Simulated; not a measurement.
What r²SCAN and CCSD(T) cost for GaBH2F2

GaBH2F2 has 6 atoms, and is taken here as neutral and with spin multiplicity 1. A run at the CCSD(T)/def2-TZVP level (153 basis functions) finished in 23 s, on 1 thread of an Intel Xeon 6975P-C (Granite Rapids).

Neighbour distances: Ga–F 2.08 Å, B–F 1.50 Å, B–H 1.21 Å. Single points, run with an electronic-structure code. Hardware for each run: 1 thread of an Intel Xeon 6975P-C (Granite Rapids).

Method   Basis                       Energy (hartree)  Correlation energy (hartree)  HOMO–LUMO gap (eV)  Dipole (D)  Wall time  Notes
PBE0     def2-TZVPD (189 functions)  −2150.31477       –                             6.24                3.42        4.5 s      also forces
CCSD(T)  def2-TZVP (153 functions)   −2149.03715       −0.85639                      –                   –           23 s       12 frozen orbitals

No cost ratio is given, since the runs differ in settings.

Another geometry was used too. Neighbour distances: Ga–F 2.17 Å, B–F 1.50 Å, B–H 1.18 Å. Single point, computed with an electronic-structure code. Settings: def2-SVP (84 functions); no search from other starts. r²SCAN-D4 took 1.1 s on 1 thread of an Intel Xeon 6975P-C (Granite Rapids). Result: energy −2150.16097 hartree, HOMO–LUMO gap 4.05 eV.

The CCSD(T)/def2-TZVP run was launched with:
    dft run input.yaml --threads 1 --pin off --max-ram 2610MiB --events-out events.jsonl --progress --plain --runs-dir runs

Each time is the wall time of a single run on a shared host, where other jobs can slow it. The program was a development build of December 2026, and later builds may differ in speed. Unless noted, its times include a search for a lower state from other starts. Results belong to these settings; their convergence is not shown here.
